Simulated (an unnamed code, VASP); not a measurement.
# Te: results and run times by method

The system is a crystal of composition Te. A run at the G₀W₀@PBE level (3 atoms, 6×6×4 k mesh) finished in 4.0 min in the unnamed code, on one NVIDIA H100 GPU and 4 threads of an AMD EPYC 7R13 (Zen 3).

Cell: 3 atoms, space group P3_121, edges of 4.471, 4.471 and 5.949 Å, angles of 90°, 90° and 120°, 34.33 Å³ per atom. Single points, run with the unnamed code. Settings: no spin polarisation.

| Method | Basis | k mesh | Gap (eV) | Pressure (GPa) | Largest force (eV/Å) | Wall time | Hardware | Notes |
| --- | --- | --- | --- | --- | --- | --- | --- | --- |
| LDA | PAW, 420 eV | 6×6×4 | 0.12 | −2.0 | 0.113 | 2.1 s | 4 threads, Intel Xeon Platinum 8259CL (Cascade Lake) | also forces, stress and bands on a path |
| PBE | PAW, 420 eV | 6×6×4 | 0.18 | 1.4 | 0.216 | 1.9 s | 2 threads, Intel Xeon 6975P-C (Granite Rapids) | also forces, stress and bands on a path |
| r²SCAN | PAW, 500 eV | 6×6×4 | 0.36 | 0.8 | 0.028 | 6.5 s | 4 threads, Intel Xeon Platinum 8259CL (Cascade Lake) | also forces, stress, bands on a path and fields on a grid |
| HSE06 | PAW, 420 eV | 6×6×4 | 0.63 | −0.3 | 0.216 | 2.2 min | 4 threads, Intel Xeon Platinum 8259CL (Cascade Lake) | also forces, stress and bands on a path |
| PBE0 | PAW, 420 eV | 6×6×4 | 1.18 | −0.3 | 0.304 | 2.1 min | 4 threads, Intel Xeon Platinum 8259CL (Cascade Lake) | also forces, stress and bands on a path |
| G₀W₀@LDA | PAW, 420 eV | 6×6×2 | 0.39 | – | – | 7.5 min | 4 threads, Arm Neoverse V2 | 387 empty bands; screening to 140 eV; contour deformation |
| G₀W₀@PBE | PAW, 420 eV | 6×6×4 | 0.48 | – | – | 4.0 min | 1 × NVIDIA H100 + 4 threads, AMD EPYC 7R13 (Zen 3) | 1402 empty bands; screening to 300 eV; contour deformation |
| G₀W₀@r²SCAN | PAW, 500 eV | 6×6×2 | 0.53 | – | – | 7.4 min | 4 threads, Arm Neoverse V2 | 387 empty bands; screening to 140 eV; contour deformation |

On like hardware and at like settings, PBE0 took about 59 times as long as LDA. No ratio to LDA is drawn for some of the others, since the runs differ in hardware or settings. The gap is 0.45 eV wider with HSE06 than with PBE. The 0.39 eV of G₀W₀@LDA is a quasiparticle gap; its starting point has 0.13 eV.

Another cell: 3 atoms, space group P3_121, edges of 4.457, 4.457 and 5.929 Å, angles of 90°, 90° and 120°, 34.00 Å³ per atom. Single points with forces and stress, computed with VASP 6.6.1. Settings: no spin polarisation.

| Method | Basis | k mesh | Gap (eV) | Pressure (GPa) | Largest force (eV/Å) | Notes |
| --- | --- | --- | --- | --- | --- | --- |
| PBE | PAW (Te), 300 eV | 9×9×6 | 0.16 | 2.0 | 0.324 |  |
| r²SCAN | PAW (Te), 520 eV | 6×6×4 | 0.33 | 1.5 | 0.087 | also fields on a grid |
| HSE06 | PAW (Te), 300 eV | 6×6×4 | 0.60 | −0.2 | 0.160 | PRECFOCK = Fast; also fields on a grid |

Starting cell: 3 atoms, space group P3_121, edges of 4.601, 4.601 and 5.900 Å, angles of 90°, 90° and 120°, 36.06 Å³ per atom. Relaxations of cell and atoms, run with VASP 6.6.1. Settings: plane waves to 600 eV with PAW (Te); a 9×9×6 k mesh; no spin polarisation. Each one ran with 1 MPI rank on an Intel Xeon 6975P-C (Granite Rapids).

| Method | Relaxed volume (Å³/atom) | Gap (eV) |
| --- | --- | --- |
| PBE | 35.02 | 0.21 |
| r²SCAN | 36.11 | 0.52 |

The cell relaxes to 36.11 Å³ per atom with r²SCAN, against 35.02 with PBE.

The r²SCAN (VASP, relaxation) run was launched with `mpirun -np 1 vasp_std > vasp.out`.

Times are wall-clock times, each measured once on a host shared with other jobs, which makes it rough. Other jobs may have used the GPU too. The times of the unnamed code are those of a development build of December 2026. Gaps are read on the k mesh, which can miss the band edges. The results hold for the settings shown, and need not be converged.
